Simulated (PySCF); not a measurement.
# The cost of calculations on C2H7BF2Si2

C2H7BF2Si2 (SMILES FB(F)[SiH]1C[SiH2]C1) has 14 atoms, and is taken here as neutral and with spin multiplicity 1. An NMR calculation at the PBE0/pcSseg-1 level (168 basis functions) finished in 17 s in PySCF, on 1 thread of an Arm Neoverse V1. Every run below took under five minutes.

Neighbour distances include: Si–C 1.92 to 1.93 Å, B–Si 1.97 Å, B–F 1.32 Å, Si–H 1.46 to 1.47 Å. NMR calculations, computed with PySCF 2.14.0 (with in-house routines). Settings: density fitting. Each one ran with 1 thread of an Arm Neoverse V1.

| Method | Basis | Mean C shielding (ppm) | Mean H shielding (ppm) | HOMO–LUMO gap (eV) | Wall time | Notes |
| --- | --- | --- | --- | --- | --- | --- |
| BLYP | 6-31G (85 functions) | 198.1 | 30.87 | 4.50 | 17 s |  |
| KT2 | ANO-RCC-VDZP (141 functions) | 192.6 | 28.82 | 4.30 | 83 s | also field gradients and a triplet excitation |
| PBE0 | pcSseg-1 (168 functions) | 194.9 | 29.26 | 6.45 | 17 s |  |

No ratio to BLYP/6-31G is drawn for PBE0/pcSseg-1, since the runs differ in settings.

Times are wall-clock times, each measured once on a host shared with other jobs, which makes it rough. The results hold for the settings shown, and need not be converged.
